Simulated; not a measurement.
# What PBE and CCSD(T) cost for CH7BO3Si

CH7BO3Si (SMILES OB(O)OC[SiH3]) has 13 atoms, and is taken here as neutral and with spin multiplicity 1. A run at the CCSD(T)/def2-TZVPP level (295 basis functions) took 4.1 s, on one NVIDIA H100 GPU and 2 threads of an AMD EPYC 7R13 (Zen 3).

Neighbour distances include: Si–C 1.89 Å, C–O 1.41 Å, B–O 1.36 to 1.37 Å, Si–H 1.48 to 1.49 Å. Single points, computed with an electronic-structure code. Hardware for each run: one NVIDIA H100 GPU and 2 threads of an AMD EPYC 7R13 (Zen 3).

| Method | Basis | Energy (hartree) | Correlation energy (hartree) | HOMO–LUMO gap (eV) | Dipole (D) | Wall time | Notes |
| --- | --- | --- | --- | --- | --- | --- | --- |
| PBE-D4 | def2-TZVPP (295 functions) | −582.12491 | – | 6.45 | 2.40 | 2.4 s | also forces |
| r²SCAN-D4 | def2-TZVPP (295 functions) | −582.43281 | – | 7.36 | 2.47 | 2.9 s | also forces |
| PBE0-D4 | def2-TZVPP (295 functions) | −582.16744 | – | 8.81 | – | 1.8 s |  |
| ωB97M-V | def2-TZVPP (295 functions) | −582.48657 | – | 12.57 | 2.54 | 3.6 s | also forces |
| ωB97X-V | def2-TZVPP (295 functions) | −582.47020 | – | 13.11 | – | 2.9 s |  |
| B2PLYP | def2-TZVPP (295 functions) | −582.28251 | – | – | – | 2.1 s | 10 frozen orbitals |
| MP2 | def2-QZVPP (565 functions) | −581.65294 | −1.19023 | – | – | 3.0 s | 10 frozen orbitals |
| CCSD(T) | def2-TZVPP (295 functions) | −581.62692 | −1.18732 | – | – | 4.1 s | 10 frozen orbitals |

No ratio to PBE-D4/def2-TZVPP is drawn for the higher levels, because of different settings or a GPU on a shared host.

The CCSD(T)/def2-TZVPP run was launched with `dft run in.yaml --threads 2 --pin off --events-out ev --progress --plain --max-ram 22528MiB --backend cuda --devices 0, --max-vram 18GiB`.

Each time is the wall time of a single run on a shared host, where other jobs can slow it. Other jobs may have used the GPU too. The program was a development build of December 2026, and later builds may differ in speed. Unless noted, its times include a search for a lower state from other starts. The results hold for the settings shown, and need not be converged.
